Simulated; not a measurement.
# What PBEsol and r²SCAN cost for SrIBr

The system is a crystal of composition SrIBr. A relaxation of cell and atoms at the r²SCAN+rVV10 level (6 atoms, 6×6×6 k mesh) took 8.6 min, on 2 threads of an Intel Xeon at 2.5 GHz (Skylake/Cascade Lake). Every run below took under ten minutes.

Starting cell: 6 atoms, space group R-3m, edges of 11.455 Å, angles of 24.9°, 39.16 Å³ per atom. Relaxation of cell and atoms, run with an electronic-structure code. Further output: fields on a grid. Settings: plane waves to 500 eV with PAW; a 6×6×6 k mesh; no spin polarisation. r²SCAN+rVV10 took 8.6 min on 2 threads of an Intel Xeon at 2.5 GHz (Skylake/Cascade Lake). Result: relaxed volume 39.62 Å³/atom, gap 4.49 eV.

Starting cell: 6 atoms, space group R-3m, edges of 9.554 Å, angles of 33.1°, 38.54 Å³ per atom. Relaxation of cell and atoms, run with an electronic-structure code. Settings: plane waves to 420 eV with PAW; a 4×4×4 k mesh; no spin polarisation. PBEsol took 2.9 min on 2 threads of an Intel Xeon at 2.5 GHz (Skylake/Cascade Lake). Result: relaxed volume 39.16 Å³/atom, gap 3.93 eV.

The r²SCAN+rVV10 run was launched with `dft run input.yaml --threads 2 --pin off --max-ram 2211MiB --backend cpu --events-out ev --progress --plain --runs-dir out`.

Each time is the wall time of a single run on a shared host, where other jobs can slow it. The times of the program are those of a development build of December 2026. Gaps are read on the k mesh, which can miss the band edges. The results hold for the settings shown, and need not be converged.
